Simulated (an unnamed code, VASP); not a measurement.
# How long does r²SCAN take for CeMo2Si2C?

The system is a crystal of composition CeMo2Si2C. A relaxation of cell and atoms at the r²SCAN level (6 atoms, 6×6×5 k mesh) needed 25 min in VASP, with 1 MPI rank on an Intel Xeon.

Starting cell: 6 atoms, space group P4/mmm, edges of 4.207, 4.207 and 5.401 Å, angles of 90°, 15.93 Å³ per atom. Relaxation of cell and atoms, computed with VASP 6.6.1. Settings: plane waves to 600 eV with PAW (C, Ce, Mo_sv, Si); a 6×6×5 k mesh; no spin polarisation. r²SCAN took 25 min with 1 MPI rank on an Intel Xeon. Result: relaxed volume 15.80 Å³/atom, no gap.

The time of r²SCAN includes a first step with PBE, which took 1.8 min.

Another cell: 6 atoms, space group P4/mmm, edges of 4.219, 4.219 and 5.348 Å, angles of 90°, 15.86 Å³ per atom. Single point with forces and stress, run with the unnamed code. Settings: plane waves to 420 eV with PAW; an 8×8×6 k mesh; no spin polarisation; PBE. Result: no gap, pressure 0.0 GPa.

Each step of the r²SCAN run was launched with `mpirun -np 1 vasp_std > vasp.out`.

Times are wall-clock times, each measured once on a host shared with other jobs, which makes it rough. The unnamed code was a development build of December 2026. Results belong to these settings; their convergence is not shown here.
